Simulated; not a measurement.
C3H3BrF2 at 3 levels of theory: results, times and hardware

C3H3BrF2 (SMILES C=C(Br)C(F)F) has 9 atoms, and is taken here as neutral and with spin multiplicity 1. A run at the CCSD(T)/def2-SVP level (117 basis functions) took 22 s, on 2 threads of an Intel Xeon. Every run below took under a minute.

Neighbour distances: C–Br 1.90 Å, C–F 1.36 Å, C–C 1.33 to 1.51 Å, C–H 1.09 to 1.10 Å. Single points, run with an electronic-structure code. Each run used 2 threads of an Intel Xeon.

Method   Basis                       Energy (hartree)  Correlation energy (hartree)  Wall time  Notes
MP2      def2-TZVPP (245 functions)  −2887.99999       −1.25333                      11 s       14 frozen orbitals
CCSD(T)  def2-SVP (117 functions)    −2887.10123       −1.05095                      22 s       14 frozen orbitals

No cost ratio is given, since the runs differ in settings.

Another geometry was used too. Neighbour distances: C–Br 1.90 Å, C–F 1.35 to 1.36 Å, C–C 1.32 to 1.51 Å, C–H 1.08 to 1.10 Å. Single point, run with an electronic-structure code. Settings: def2-SVP (117 functions); no search from other starts. r²SCAN-D4 took 1.8 s on 2 threads of an Intel Xeon. Result: energy −2889.22157 hartree.

The CCSD(T)/def2-SVP run was launched with:
    dft run input.yaml --threads 2 --pin off --max-ram 4350MiB --events-out events.jsonl --progress --plain --runs-dir runs

Times are wall-clock times, each measured once on a host shared with other jobs, which makes it rough. The program was a development build of December 2026, and later builds may differ in speed. Unless noted, its times include a search for a lower state from other starts. The results hold for the settings shown, and need not be converged.
